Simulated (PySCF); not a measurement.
# What M06-L and r²SCAN cost for C3H12LaNO3

C3H12LaNO3 has 20 atoms, and is taken here with a charge of −1 and with spin multiplicity 1. A run at the r²SCAN level (189 basis functions) finished in 28 s in PySCF, on 4 threads of an Arm Neoverse V1, building on an earlier run. Every run below took under a minute.

Neighbour distances include: La–O 2.41 Å, La–N 2.90 Å, C–O 1.35 Å, N–H 1.02 Å. Single points with forces, computed with PySCF 2.14.0. Settings: La lcecp-0-SVP with ECP47, O def2-SVP, C def2-SVP, H def2-SVP, N def2-SVP (189 functions); density fitting; one f electron in the core, outside the multiplicity; started from an earlier run. Hardware for each run: 4 threads of an Arm Neoverse V1.

| Method | Energy (hartree) | HOMO–LUMO gap (eV) | Wall time |
| --- | --- | --- | --- |
| M06-L | −427.82532 | 2.90 | 30 s |
| r²SCAN | −427.66538 | 3.17 | 28 s |

No cost ratio is given, because of a start from an earlier run.

The r²SCAN run was launched with `OMP_NUM_THREADS=4 python run.py`.

Times are wall-clock times, each measured once on a host shared with other jobs, which makes it rough. Results belong to these settings; their convergence is not shown here.
